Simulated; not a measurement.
# What LDA and CCSD(T) cost for C2H4BBrS

C2H4BBrS (SMILES CB(Br)C=S) has 9 atoms, and is taken here as neutral and with spin multiplicity 1. A run at the CCSD(T)/def2-TZVPP level (239 basis functions) needed 3.8 min, on 4 threads of an Arm Neoverse V1. Every run below took under five minutes.

Neighbour distances: B–Br 1.93 Å, C–S 1.62 Å, B–C 1.55 Å, C–H 1.09 to 1.10 Å. Single points, run with an electronic-structure code. Each one ran with 4 threads of an Arm Neoverse V1.

| Method | Basis | Energy (hartree) | Correlation energy (hartree) | HOMO–LUMO gap (eV) | Dipole (D) | Wall time | Notes |
| --- | --- | --- | --- | --- | --- | --- | --- |
| LDA | def2-TZVPP (239 functions) | −3069.93805 | – | 1.54 | – | 1.5 s |  |
| revPBE-D4 | def2-TZVPP (239 functions) | −3075.58801 | – | 1.65 | – | 2.5 s |  |
| B97M-V | def2-TZVPP (239 functions) | −3075.33887 | – | 2.08 | – | 12 s |  |
| r²SCAN-D4 | def2-TZVPP (239 functions) | −3075.78062 | – | 1.92 | 1.63 | 6.0 s | also forces |
| HSE06-D4 | def2-TZVPP (239 functions) | −3075.31294 | – | 2.95 | – | 4.3 s |  |
| PBE0-D4 | def2-TZVPP (239 functions) | −3075.32263 | – | 3.73 | – | 3.9 s |  |
| r²SCAN0-D4 | def2-TZVPP (239 functions) | −3075.76486 | – | 3.91 | – | 6.5 s |  |
| B2PLYP | def2-TZVPP (239 functions) | −3075.27834 | – | – | – | 7.5 s | 17 frozen orbitals |
| MP2 | def2-QZVPP (450 functions) | −3074.06328 | −1.23348 | – | – | 31 s | 17 frozen orbitals |
| RPA@PBE | def2-TZVPP (239 functions) | −3074.11774 | −1.41235 | – | – | 6.5 s | 17 frozen orbitals |
| CCSD(T) | def2-TZVPP (239 functions) | −3073.72086 | −0.95576 | – | – | 3.8 min | 17 frozen orbitals |

On like hardware and at like settings, B2PLYP/def2-TZVPP took about 5.0 times as long as LDA/def2-TZVPP, RPA@PBE/def2-TZVPP about 4.3 times and CCSD(T)/def2-TZVPP about 150 times. No ratio to LDA/def2-TZVPP is drawn for r²SCAN-D4/def2-TZVPP or MP2/def2-QZVPP, since the runs differ in settings.

The CCSD(T)/def2-TZVPP run was launched with `dft run in.yaml --threads 4 --pin off --events-out ev --progress --plain --max-ram 10444MiB`.

Times are wall-clock times, each measured once on a shared host, where other jobs can slow it. The times of the program are those of a development build of December 2026. Unless noted, its times include a search for a lower state from other starts. The results hold for the settings shown, and need not be converged.
